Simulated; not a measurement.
Timings for GeP2H: PBE, CCSDT(Q) and more

GeP2H has 4 atoms, and is taken here as neutral and with spin multiplicity 6, which need not be its ground state. A run at the CCSDT(Q)/cc-pVDZ level (68 basis functions) finished in 2.1 min, on 1 thread of an Arm Neoverse N1. Every run below took under five minutes.

Neighbour distances: Ge–P 2.19 to 2.29 Å, P–H 1.42 Å. Single points, run with an electronic-structure code. Each one ran with 1 thread of an Arm Neoverse N1.

Method               Basis                   Energy (hartree)  Correlation energy (hartree)  Dipole (D)  Wall time  Notes
BLYP                 cc-pVDZ (68 functions)  −2760.15154       –                             –           12 s       unrestricted
PBE                  cc-pVDZ (68 functions)  −2759.47229       –                             –           13 s       unrestricted
r²SCAN               cc-pVDZ (68 functions)  −2760.04599       –                             0.88        28 s       unrestricted; also forces
HF                   cc-pVDZ (68 functions)  −2757.29450       –                             –           3.3 s      unrestricted
B3LYP                cc-pVDZ (68 functions)  −2760.17886       –                             –           8.0 s      unrestricted
PBE0                 cc-pVDZ (68 functions)  −2759.58929       –                             0.84        10 s       unrestricted; also forces
r²SCANh              cc-pVDZ (68 functions)  −2760.03724       –                             –           17 s       unrestricted
B2PLYP               cc-pVDZ (68 functions)  −2759.41828       –                             –           9.5 s      24 frozen orbitals; unrestricted
RPA@PBE              cc-pVDZ (68 functions)  −2757.69903       −0.44193                      –           19 s       24 frozen orbitals; unrestricted
FIC-NEVPT4(SD)(7,7)  STO-3G (37 functions)   −2726.10054       –                             –           2.0 s      frozen core; restricted open-shell
CCSD(T)              cc-pVDZ (68 functions)  −2757.57296       −0.27846                      –           24 s       24 frozen orbitals; unrestricted; also forces
CCSDT(Q)             cc-pVDZ (68 functions)  −2757.57525       −0.28074                      –           2.1 min    24 frozen orbitals; unrestricted

No ratio to PBE/cc-pVDZ is drawn for the higher levels, because of different settings or searches for a lower state. CCSDT(Q)/cc-pVDZ lies 2.29 millihartree below CCSD(T)/cc-pVDZ.

The CCSDT(Q)/cc-pVDZ run was launched with:
    dft run in.yaml --threads 1 --pin off --events-out ev --progress --plain --max-ram 2393MiB

Times are wall-clock times, each measured once on a shared host, where other jobs can slow it. The times of the program are those of a development build of December 2026. Unless noted, its times include a search for a lower state from other starts. The results hold for the settings shown, and need not be converged.
